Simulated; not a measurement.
How long does CCSD(T) take for C4H2ClF3N2?

C4H2ClF3N2 (SMILES FC(F)(F)c1cc(Cl)[nH]n1) has 12 atoms, and is taken here as neutral and with spin multiplicity 1. A run at the CCSD(T)/def2-SVP level (154 basis functions) needed 3.3 min, on 2 threads of an Intel Xeon at 2.5 GHz (Skylake/Cascade Lake). Every run below took under five minutes.

Neighbour distances include: C–Cl 1.71 Å, C–F 1.34 to 1.35 Å, N–N 1.34 Å, C–N 1.33 to 1.36 Å. Single points, run with an electronic-structure code. Hardware for each run: 2 threads of an Intel Xeon at 2.5 GHz (Skylake/Cascade Lake).

Method   Basis                       Energy (hartree)  Correlation energy (hartree)  Wall time  Notes
MP2      def2-TZVPP (349 functions)  −1021.52166       −1.95540                      52 s       14 frozen orbitals
CCSD(T)  def2-SVP (154 functions)    −1020.34300       −1.60650                      3.3 min    14 frozen orbitals

No cost ratio is given, since the runs differ in settings.

Another geometry was used too. Neighbour distances include: C–Cl 1.70 Å, C–F 1.34 Å, N–N 1.32 Å, C–N 1.32 to 1.35 Å. Single point, run with an electronic-structure code. Settings: def2-SVP (154 functions); no search from other starts. r²SCAN-D4 took 8.4 s on 2 threads of an Intel Xeon at 2.5 GHz (Skylake/Cascade Lake). Result: energy −1021.98922 hartree, HOMO–LUMO gap 5.47 eV.

The CCSD(T)/def2-SVP run was launched with:
    dft run input.yaml --threads 2 --pin off --max-ram 5220MiB --events-out events.jsonl --progress --plain --runs-dir runs

Times are wall-clock times, each measured once on a shared host, where other jobs can slow it. The program was a development build of December 2026, and later builds may differ in speed. Unless noted, its times include a search for a lower state from other starts. The results hold for the settings shown, and need not be converged.
